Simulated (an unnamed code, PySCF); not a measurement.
CH4Al: results and run times by method

CH4Al (SMILES [CH2][AlH2]) has 6 atoms, and is taken here as neutral and with spin multiplicity 2. A run at the CCSD(T)/def2-TZVPP level (129 basis functions) finished in 12 s in the unnamed code, on 2 threads of an Arm Neoverse V2.

Neighbour distances: Al–C 1.92 Å, Al–H 1.59 Å, C–H 1.09 Å. Single points, computed with the unnamed code. Settings: def2-TZVPP (129 functions); unrestricted. Hardware for each run: 2 threads of an Arm Neoverse V2.

Method     Energy (hartree)  Correlation energy (hartree)  Wall time  Notes
PBE-D4     −282.68073        –                             1.4 s
r²SCAN-D4  −282.83039        –                             3.2 s
B3LYP-D4   −282.91914        –                             1.6 s
PBE0-D4    −282.71538        –                             1.6 s
ωB97M-V    −282.83219        –                             5.0 s
CCSD(T)    −282.35325        −0.27034                      12 s       6 frozen orbitals

No ratio to PBE-D4 is drawn for the higher levels, because of different settings or searches for a lower state.

Another geometry was used too. Neighbour distances: Al–C 1.93 Å, Al–H 1.59 Å, C–H 1.10 Å. Single points, computed with PySCF 2.14.0 (with in-house routines). Settings: unrestricted. Each run used 1 thread of an Arm Neoverse V2.

Method       Basis                         Energy (hartree)  Correlation energy (hartree)  Dipole (D)  Notes
HF           ma-def2-TZVP (100 functions)  −282.08149        –                             0.75        density fitting
PBE0-D3(BJ)  def2-TZVP (92 functions)      −282.71440        –                             0.91        density fitting
MP2          ma-def2-TZVP (100 functions)  −282.29871        −0.21720                      –           6 frozen orbitals
CCSD(T)      ma-def2-TZVP (100 functions)  −282.34195        −0.26045                      –           6 frozen orbitals

No ratio to HF/ma-def2-TZVP is drawn for PBE0-D3(BJ)/def2-TZVP, MP2/ma-def2-TZVP or CCSD(T)/ma-def2-TZVP, since the runs differ in settings. MP2/ma-def2-TZVP gives 83 % of the correlation energy of CCSD(T)/ma-def2-TZVP.

The CCSD(T)/def2-TZVPP run was launched with:
    dft run in.yaml --threads 2 --pin off --events-out ev --progress --plain --max-ram 4352MiB

Times are wall-clock times, each measured once on a host shared with other jobs, which makes it rough. The times of the unnamed code are those of a development build of December 2026. Unless noted, its times include a search for a lower state from other starts. The results hold for the settings shown, and need not be converged.
